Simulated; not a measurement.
# What PBEsol and HSE06 cost for B108N107I

The system is a supercell of composition B108N107I with a charge of +2 per cell. A run at the HSE06 level (216 atoms, 1×1×1 shifted k mesh) took 1.7 min, on one NVIDIA GB300 GPU and 8 threads of an Arm Neoverse V2.

Cell: 216 atoms, edges of 10.817 Å, angles of 90°, 5.86 Å³ per atom. Single point with forces, populations and analysis of states, computed with an electronic-structure code. Settings: plane waves to 420 eV with PAW; a 1×1×1 shifted k mesh; no spin polarisation; symmetry off. HSE06 took 1.7 min on one NVIDIA GB300 GPU and 8 threads of an Arm Neoverse V2. Result: gap 5.90 eV, largest force 0.179 eV/Å.

Starting cell: 216 atoms, edges of 10.817 Å, angles of 90°, 5.86 Å³ per atom. Its atoms' positions may differ from those above. Relaxation of the atoms, computed with an electronic-structure code. Further output: populations. Settings: plane waves to 420 eV with PAW; a 1×1×1 shifted k mesh; no spin polarisation; symmetry off. PBEsol took 19 s on one NVIDIA GB300 GPU and 8 threads of an Arm Neoverse V2. Result: gap 4.37 eV.

The HSE06 run was launched with `dft run in.yaml --threads 8 --pin off --max-ram 118750MiB --runs-dir r --events-out ev --progress --plain --backend cuda --devices 0,`.

Times are wall-clock times, each measured once on a shared host, where other jobs can slow it. Other jobs may have used the GPU too. The program was a development build of December 2026, and later builds may differ in speed. Gaps lie between the cell's highest filled and lowest empty level on the k mesh. Results belong to these settings; their convergence is not shown here.
